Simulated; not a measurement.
# How long does PBE0 take for C10H14O6W?

C10H14O6W has 31 atoms, and is taken here as neutral and with spin multiplicity 3, which need not be its ground state. A run at the PBE0-D4/def2-TZVP level (620 basis functions) finished in 19 s, on one NVIDIA H100 GPU and 2 threads of an AMD EPYC 7R13 (Zen 3). Every run below took under a minute.

Neighbour distances: W–O 1.73 to 2.24 Å, C–O 1.27 to 1.30 Å, C–C 1.40 to 1.51 Å, C–H 1.10 to 1.11 Å. Single points, computed with an electronic-structure code. Settings: def2-TZVP (620 functions); unrestricted; no search from other starts; density fitting; core potential. Each one ran with one NVIDIA H100 GPU and 2 threads of an AMD EPYC 7R13 (Zen 3).

| Method | Energy (hartree) | Wall time | Notes |
| --- | --- | --- | --- |
| PBE-D4 | −907.53150 | 19 s | started from an earlier run |
| r²SCAN-D4 | −908.03312 | 15 s | started from an earlier run |
| PBE0-D4 | −907.46474 | 19 s |  |

No ratio to PBE-D4 is drawn for r²SCAN-D4 or PBE0-D4, because of different settings or a start from an earlier run.

The PBE0-D4 run was launched with `dft run in.yaml --threads 2 --pin off --events-out ev --progress --plain --max-ram 32768MiB --backend cuda --devices 0, --max-vram 18GiB`.

Each time is the wall time of a single run on a host shared with other jobs, which makes it rough. Other jobs may have used the GPU too. The program was a development build of December 2026, and later builds may differ in speed. Results belong to these settings; their convergence is not shown here.
